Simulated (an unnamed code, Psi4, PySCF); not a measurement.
# What CCSD(T) cost for CH3F3Si

CH3F3Si (SMILES FC(F)(F)[SiH3]) has 8 atoms, and is taken here as neutral and with spin multiplicity 1. A run at the CCSD(T)/def2-TZVPP level (208 basis functions) took 67 s in the unnamed code, on 4 threads of an Arm Neoverse V2.

Neighbour distances: Si–C 1.93 Å, C–F 1.35 Å, Si–H 1.48 Å. Single points, run with the unnamed code. Hardware for each run: 4 threads of an Arm Neoverse V2.

| Method | Basis | Energy (hartree) | Correlation energy (hartree) | HOMO–LUMO gap (eV) | Dipole (D) | Wall time | Notes |
| --- | --- | --- | --- | --- | --- | --- | --- |
| LDA | def2-TZVPP (208 functions) | −625.66326 | – | 7.25 | – | 0.80 s |  |
| BLYP-D4 | def2-TZVPP (208 functions) | −629.05420 | – | 7.35 | – | 1.4 s |  |
| B97M-V | def2-TZVPP (208 functions) | −628.89929 | – | 7.91 | – | 4.9 s |  |
| r²SCAN-D4 | def2-TZVPP (208 functions) | −628.91588 | – | 8.07 | 2.03 | 2.7 s | also forces |
| HSE06-D4 | def2-TZVPP (208 functions) | −628.61461 | – | 8.92 | – | 1.9 s |  |
| PBE0-D4 | def2-TZVPP (208 functions) | −628.63547 | – | 9.70 | – | 1.7 s |  |
| ωB97X-V | def2-TZVPP (208 functions) | −628.92981 | – | 14.12 | – | 4.2 s |  |
| B2PLYP | def2-TZVPP (208 functions) | −628.77134 | – | – | – | 3.2 s | 9 frozen orbitals |
| MP2 | def2-QZVPP (388 functions) | −628.16434 | −1.12156 | – | – | 10 s | 9 frozen orbitals |
| RPA@PBE | def2-TZVPP (208 functions) | −628.55830 | −1.61233 | – | – | 2.5 s | 9 frozen orbitals |
| CCSD(T) | def2-TZVPP (208 functions) | −628.10696 | −1.08786 | – | – | 67 s | 9 frozen orbitals |

With matching settings and hardware, B2PLYP/def2-TZVPP took about 2.3 times as long as BLYP-D4/def2-TZVPP, RPA@PBE/def2-TZVPP about 1.8 times and CCSD(T)/def2-TZVPP about 48 times. No ratio to BLYP-D4/def2-TZVPP is drawn for r²SCAN-D4/def2-TZVPP or MP2/def2-QZVPP, since the runs differ in settings.

Neighbour distances: Si–C 1.93 Å, C–F 1.35 Å, Si–H 1.48 Å. Single points, run with PySCF 2.14.0. Settings: def2-TZVPP (208 functions). Each one ran with 1 thread of an Intel Xeon at 2.5 GHz (Skylake/Cascade Lake).

| Method | Energy (hartree) | Correlation energy (hartree) | HOMO–LUMO gap (eV) | Dipole (D) | Notes |
| --- | --- | --- | --- | --- | --- |
| PBE-D4 | −628.60712 | – | 7.31 | 1.91 |  |
| r²SCAN-D4 | −628.91599 | – | 8.07 | 2.04 | density fitting with def2-universal-jkfit |
| PBE0-D4 | −628.63549 | – | 9.70 | 2.14 |  |
| MP2 | −628.04749 | −1.02840 | – | – | 9 frozen orbitals |

No ratio to PBE-D4 is drawn for r²SCAN-D4, PBE0-D4 or MP2, since the runs differ in settings.

Neighbour distances: Si–C 1.93 Å, C–F 1.35 Å, Si–H 1.48 Å. Single points, run with Psi4 1.11. Settings: density fitting. Each run used 2 threads of an Intel Xeon 6975P-C (Granite Rapids).

| Method | Basis | Energy (hartree) | Correlation energy (hartree) | HOMO–LUMO gap (eV) | Dipole (D) | Notes |
| --- | --- | --- | --- | --- | --- | --- |
| PBE-D4 | def2-TZVPP (208 functions) | −628.60723 | – | 7.31 | 1.91 |  |
| r²SCAN-D4 | def2-TZVPP (208 functions) | −628.91597 | – | 8.07 | 2.04 |  |
| ωB97M-V | def2-TZVPP (208 functions) | −628.97454 | – | 13.68 | 2.19 |  |
| MP2 | def2-QZVPP (388 functions) | −628.16379 | −1.12119 | – | – | 9 frozen orbitals; density fitting for correlation |
| CCSD(T) | def2-TZVPP (208 functions) | −628.10751 | −1.08857 | – | – | 9 frozen orbitals; density fitting for correlation |

No ratio to PBE-D4/def2-TZVPP is drawn for the higher levels, since the runs differ in settings.

Neighbour distances at the start: Si–C 1.95 Å, C–F 1.35 Å, Si–H 1.46 Å. Geometry optimisations, run with the unnamed code. Settings: def2-SVP (89 functions); no search from other starts.

| Method | Energy (hartree) | HOMO–LUMO gap (eV) | Dipole (D) | Wall time | Hardware |
| --- | --- | --- | --- | --- | --- |
| r²SCAN-D4 | −628.39552 | 8.26 | 1.92 | 7.5 s | 4 threads, Arm Neoverse V2 |
| PBE0-D4 | −628.12288 | 9.99 | 1.94 | 4.0 s | 2 threads, AMD EPYC 9R45 (Zen 5) |

No ratio is drawn from the two times, since the runs differ in hardware.

The CCSD(T)/def2-TZVPP (unnamed code) run was launched with `dft run in.yaml --threads 4 --pin off --events-out ev --progress --plain --max-ram 10444MiB`.

Each time is the wall time of a single run on a host shared with other jobs, which makes it rough. The times of the unnamed code are those of a development build of December 2026. Unless noted, its times include a search for a lower state from other starts. Results belong to these settings; their convergence is not shown here.
